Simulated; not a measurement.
# Timings for InBi3Se6: PBEsol and r²SCAN

The system is a crystal of composition InBi3Se6. A relaxation of cell and atoms at the r²SCAN+rVV10 level (10 atoms, 6×6×6 k mesh) needed 6.9 min, on 4 threads of an Arm Neoverse V1. Every run below took under ten minutes.

Starting cell: 10 atoms, space group R3m, edges of 19.002 Å, angles of 12.3°, 27.28 Å³ per atom. Relaxation of cell and atoms, run with an electronic-structure code. Settings: plane waves to 500 eV with PAW; a 6×6×6 k mesh; no spin polarisation. r²SCAN+rVV10 took 6.9 min on 4 threads of an Arm Neoverse V1. Result: relaxed volume 28.03 Å³/atom, gap 0.76 eV.

Starting cell: 10 atoms, space group R3m, edges of 19.676 Å, angles of 12.1°, 29.22 Å³ per atom. Relaxation of cell and atoms, computed with an electronic-structure code. Settings: plane waves to 420 eV with PAW; a 6×6×6 k mesh; no spin polarisation. PBEsol took 2.7 min on 4 threads of an Arm Neoverse V1. Result: relaxed volume 27.28 Å³/atom, gap 0.35 eV.

The r²SCAN+rVV10 run was launched with `dft run input.yaml --threads 4 --pin off --max-ram 4608MiB --backend cpu --events-out ev --progress --plain --runs-dir out`.

Each time is the wall time of a single run on a shared host, where other jobs can slow it. The times of the program are those of a development build of December 2026. Gaps are read on the k mesh, which can miss the band edges. The results hold for the settings shown, and need not be converged.
